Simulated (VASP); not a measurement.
# What PBE and r²SCAN cost for BeF2

The system is a periodic cell of composition BeF2. A run at the r²SCAN level (36 atoms, 3×3×3 k mesh) finished in 3.1 min in VASP, on one NVIDIA H100 GPU and 4 MPI ranks on an AMD EPYC 7R13 (Zen 3). Every run below took under five minutes.

Cell: 36 atoms, space group R-3m, edges of 8.933 Å, angles of 94°, 19.65 Å³ per atom. Single points with forces, stress and field gradients, computed with VASP 6.6.1. Settings: a 3×3×3 k mesh; no spin polarisation.
- PBE (plane waves to 520 eV with PAW (Be, F)): 2.3 min on one NVIDIA H100 GPU and 1 MPI rank on an AMD EPYC 7R13 (Zen 3); gap 8.10 eV, pressure 1.6 GPa, largest force 0.158 eV/Å
- r²SCAN (plane waves to 580 eV with PAW (Be, F)): 3.1 min on one NVIDIA H100 GPU and 4 MPI ranks on an AMD EPYC 7R13 (Zen 3); gap 9.11 eV, pressure −0.2 GPa, largest force 0.038 eV/Å

No ratio is drawn from the two times, since the runs differ in hardware and settings. The time of r²SCAN includes a first step with PBE, which took 85 s. A busy host probably lengthened the run of PBE.

Each step of the r²SCAN run was launched with `mpirun -np 4 vasp_std > vasp.out`.

Each time is the wall time of a single run on a shared host, where other jobs can slow it. Other jobs may have used the GPU too. Gaps are read on the k mesh, which can miss the band edges. The results hold for the settings shown, and need not be converged.
